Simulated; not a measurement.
# C3H5Ga at 4 levels of theory: results, times and hardware

C3H5Ga has 9 atoms, and is taken here with a charge of −1 and with spin multiplicity 2. A run at the MP2/def2-SVP level (99 basis functions) needed 5.1 s, on 1 thread of an Arm Neoverse V1. Every run below took under ten seconds.

Neighbour distances: Ga–C 1.99 to 2.03 Å, C–C 1.24 Å, Ga–H 1.61 Å, C–H 1.08 to 1.11 Å. Single points, computed with an electronic-structure code. Settings: def2-SVP (99 functions); unrestricted. Each one ran with 1 thread of an Arm Neoverse V1.

| Method | Energy (hartree) | Correlation energy (hartree) | Wall time | Notes |
| --- | --- | --- | --- | --- |
| PBE | −2041.32039 | – | 4.5 s |  |
| HF | −2039.35231 | – | 4.8 s |  |
| B3LYP | −2041.83297 | – | 6.0 s |  |
| MP2 | −2039.96546 | −0.61315 | 5.1 s | 12 frozen orbitals |

No ratio to PBE is drawn for B3LYP or MP2, because of searches for a lower state.

The MP2 run was launched with `dft run job.yaml --threads 1 --pin off --max-ram 3480MiB --events-out events.jsonl --progress --plain --runs-dir runs`.

Each time is the wall time of a single run on a host shared with other jobs, which makes it rough. The times of the program are those of a development build of December 2026. Unless noted, its times include a search for a lower state from other starts. The results hold for the settings shown, and need not be converged.
